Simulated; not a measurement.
# Timings for C3H5P: PBE, CCSD(T) and more

C3H5P (SMILES CCC#P) has 9 atoms, and is taken here as neutral and with spin multiplicity 1. A run at the CCSD(T)/def2-TZVP level (160 basis functions) took 33 s, on 2 threads of an Intel Xeon at 2.7 GHz. Every run below took under a minute.

Neighbour distances at the start: C–P 1.56 Å, C–C 1.46 to 1.54 Å, C–H 1.11 Å. Geometry optimisations, run with an electronic-structure code.

| Method | Basis | Energy (hartree) | Dipole (D) | Wall time | Hardware | Notes |
| --- | --- | --- | --- | --- | --- | --- |
| PBE-D4 | def2-SVP (85 functions) | −458.12761 | 1.79 | 6.6 s | 4 threads, Arm Neoverse N1 |  |
| r²SCAN-D4 | def2-TZVPP (205 functions) | −458.58813 | 1.86 | 33 s | 4 threads, Arm Neoverse N1 |  |
| HF | 6-31G* (74 functions) | −457.18866 | 1.80 | 4.5 s | 4 threads, Arm Neoverse N1 |  |
| B3LYP-D4 | def2-TZVPP (205 functions) | −458.72280 | 1.62 | 28 s | 4 threads, Arm Neoverse N1 |  |
| PBE0-D4 | def2-TZVPP (205 functions) | −458.41410 | 1.70 | 16 s | 4 threads, Arm Neoverse V1 |  |
| B2PLYP | def2-TZVPP (205 functions) | −458.45946 | – | 27 s | 4 threads, AMD EPYC 9R45 (Zen 5) | 8 frozen orbitals |

No ratio to PBE-D4/def2-SVP is drawn for the higher levels, since the runs differ in hardware or settings.

Neighbour distances: C–P 1.56 Å, C–C 1.46 to 1.54 Å, C–H 1.11 Å. Single point, run with an electronic-structure code. Settings: def2-TZVP (160 functions). CCSD(T) (8 frozen orbitals) took 33 s on 2 threads of an Intel Xeon at 2.7 GHz. Result: energy −457.95532 hartree, correlation energy −0.70252 hartree.

The CCSD(T)/def2-TZVP run was launched with `dft run input.yaml --threads 2 --pin off --max-ram 4350MiB --events-out events.jsonl --progress --plain --runs-dir runs`.

Times are wall-clock times, each measured once on a shared host, where other jobs can slow it. The times of the program are those of a development build of December 2026. Unless noted, its times include a search for a lower state from other starts. The results hold for the settings shown, and need not be converged.
